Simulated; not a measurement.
# Timings for CH9AlGaNO: HF and r²SCAN

CH9AlGaNO (SMILES [CH3][GaH][O][AlH2-][NH3+]) has 14 atoms, and is taken here as neutral and with spin multiplicity 1. A run at the r²SCAN-D4/def2-SVP level (137 basis functions) needed 3.9 s, on 2 threads of an Intel Xeon at 2.5 GHz (Skylake/Cascade Lake). Every run below took under ten seconds.

Neighbour distances include: Ga–O 1.75 Å, Ga–C 2.04 Å, Al–O 1.70 Å, Al–N 2.07 Å. Single points, computed with an electronic-structure code. Each one ran with 2 threads of an Intel Xeon at 2.5 GHz (Skylake/Cascade Lake).

| Method | Basis | Energy (hartree) | Wall time | Notes |
| --- | --- | --- | --- | --- |
| r²SCAN-D4 | def2-SVP (137 functions) | −2340.29685 | 3.9 s | no search from other starts |
| HF | STO-3G (51 functions) | −2310.19922 | 0.89 s |  |

No ratio is drawn from the two times, since the runs differ in settings.

The r²SCAN-D4/def2-SVP run was launched with `dft run input.yaml --threads 2 --pin off --max-ram 4350MiB --events-out events.jsonl --progress --plain --runs-dir runs`.

Each time is the wall time of a single run on a shared host, where other jobs can slow it. The program was a development build of December 2026, and later builds may differ in speed. Unless noted, its times include a search for a lower state from other starts. The results hold for the settings shown, and need not be converged.
